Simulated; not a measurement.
# GaC23H at 2 levels of theory: results, times and hardware

The system is a supercell of composition GaC23H. A run at the HSE06 level (25 atoms, 1×1×1 shifted k mesh) took 5.2 s, on one NVIDIA H100 GPU and 4 threads of an AMD EPYC 7R13 (Zen 3). Every run below took under ten seconds.

Cell: 25 atoms, edges of 5.026, 5.026 and 7.539 Å, angles of 60°, 5.39 Å³ per atom. Single points with forces, populations and analysis of states, computed with an electronic-structure code. Settings: a 1×1×1 shifted k mesh; no spin polarisation; symmetry off.

| Method | Basis | Gap (eV) | Largest force (eV/Å) | Wall time | Hardware |
| --- | --- | --- | --- | --- | --- |
| r²SCAN | PAW, 500 eV | 3.82 | 0.669 | 3.6 s | 4 threads, AMD EPYC 7R13 (Zen 3) |
| HSE06 | PAW, 420 eV | – | 0.489 | 5.2 s | 1 × NVIDIA H100 + 4 threads, AMD EPYC 7R13 (Zen 3) |

No cost ratio is given, since the runs differ in hardware and settings. At one k point in this cell, the results of HSE06 may be off.

The HSE06 run was launched with `dft run in.yaml --threads 4 --pin off --max-ram 42750MiB --runs-dir r --events-out ev --progress --plain --backend cuda --devices 0, --max-vram 37GiB`.

Times are wall-clock times, each measured once on a shared host, where other jobs can slow it. Other jobs may have used the GPU too. The times of the program are those of a development build of December 2026. Gaps lie between the cell's highest filled and lowest empty level on the k mesh. The 1×1×1 mesh is coarse, and a denser one would cost more. Results belong to these settings; their convergence is not shown here.
